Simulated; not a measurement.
# Timings for Li63GaS32: PBEsol and HSE06

The system is a supercell of composition Li63GaS32. A run at the HSE06 level (96 atoms, 1×1×1 shifted k mesh) needed 20 s, on one NVIDIA GB200 GPU and 8 threads of an Arm Neoverse V2.

Cell: 96 atoms, edges of 11.314 Å, angles of 90°, 15.09 Å³ per atom. Single point with forces, populations and analysis of states, computed with an electronic-structure code. Settings: plane waves to 420 eV with PAW; a 1×1×1 shifted k mesh; no spin polarisation; symmetry off. HSE06 took 20 s on one NVIDIA GB200 GPU and 8 threads of an Arm Neoverse V2. Result: gap 2.52 eV, largest force 0.085 eV/Å.

Starting cell: 96 atoms, edges of 11.314 Å, angles of 90°, 15.09 Å³ per atom. Its atoms' positions may differ from those above. Relaxation of the atoms, computed with an electronic-structure code. Further output: populations. Settings: plane waves to 420 eV with PAW; a 1×1×1 shifted k mesh; no spin polarisation; symmetry off. PBEsol took 4.1 s on one NVIDIA GB200 GPU and 8 threads of an Arm Neoverse V2. Result: gap 1.82 eV.

The HSE06 run was launched with `dft run in.yaml --threads 8 --pin off --max-ram 118750MiB --runs-dir r --events-out ev --progress --plain --backend cuda --devices 0, --max-vram 170GiB`.

Times are wall-clock times, each measured once on a shared host, where other jobs can slow it. Other jobs may have used the GPU too. The times of the program are those of a development build of December 2026. Gaps lie between the cell's highest filled and lowest empty level on the k mesh. Results belong to these settings; their convergence is not shown here.
